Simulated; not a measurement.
# The cost of calculations on SiN2H6

SiN2H6 (SMILES N.N=[SiH2]) has 9 atoms, and is taken here as neutral and with spin multiplicity 1. A geometry optimisation at the B3LYP-D4/def2-SVP level (76 basis functions) finished in 6.3 s, on 2 threads of an Intel Xeon 6975P-C (Granite Rapids). Every run below took under ten seconds.

Neighbour distances: Si–N 1.61 Å, Si–H 1.45 to 1.46 Å, N–H 1.01 to 1.02 Å. No bond of normal length joins SiNH3 and NH3, which come within 2.12 Å. Single points, computed with an electronic-structure code. Each one ran with 1 thread of an Arm Neoverse V2.
- r²SCAN-D4 (def2-SVP, 76 functions; no search from other starts): 1.5 s; energy −402.27995 hartree
- HF (STO-3G, 25 functions): 0.10 s; energy −396.43510 hartree

No cost ratio is given, since the runs differ in settings.

Neighbour distances at the start: Si–N 1.61 Å, Si–H 1.47 to 1.50 Å, N–H 1.02 Å. No bond of normal length joins SiNH3 and NH3, which come within 2.33 Å. Geometry optimisation, run with an electronic-structure code. Settings: def2-SVP (76 functions). B3LYP-D4 took 6.3 s on 2 threads of an Intel Xeon 6975P-C (Granite Rapids). Result: energy −402.40861 hartree, dipole 2.36 D.

The B3LYP-D4/def2-SVP run was launched with `dft run input.yaml --threads 2 --pin off --max-ram 3072MiB --backend cpu --events-out ev --progress --plain --runs-dir out`.

Times are wall-clock times, each measured once on a shared host, where other jobs can slow it. The program was a development build of December 2026, and later builds may differ in speed. Unless noted, its times include a search for a lower state from other starts. The results hold for the settings shown, and need not be converged.
